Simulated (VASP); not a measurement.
Ba4BeHf3O12: results and run times by method

The system is a supercell of composition Ba4BeHf3O12. A run at the r²SCAN level (20 atoms, 1×1×1 shifted k mesh) finished in 6.5 min in VASP, with 1 MPI rank on an Intel Xeon Platinum 8559C (Emerald Rapids).

Cell: 20 atoms, edges of 8.315, 8.315 and 4.158 Å, angles of 90°, 14.37 Å³ per atom. Single points with forces, stress and fields on a grid, computed with VASP 6.6.1. Settings: plane waves to 520 eV with PAW (Ba_sv, Be, Hf_pv, O); a 1×1×1 shifted k mesh; no spin polarisation; symmetry off. Each run used 1 MPI rank on an Intel Xeon Platinum 8559C (Emerald Rapids).

Method  Gap (eV)  Pressure (GPa)  Largest force (eV/Å)  Wall time
PBEsol  none      −3.9            2.381                 3.5 min
r²SCAN  none      −1.9            2.427                 6.5 min

No cost ratio is given, because of possibly different loads on the hosts. The forces show that the atoms are well away from equilibrium. The time of r²SCAN includes a first step with PBE, which took 2.0 min. A busy host probably lengthened the run of r²SCAN.

Each step of the r²SCAN run was launched with:
    mpirun -np 1 vasp_std > vasp.out

Times are wall-clock times, each measured once on a shared host, where other jobs can slow it. The 1×1×1 mesh is coarse, and a denser one would cost more. The results hold for the settings shown, and need not be converged.
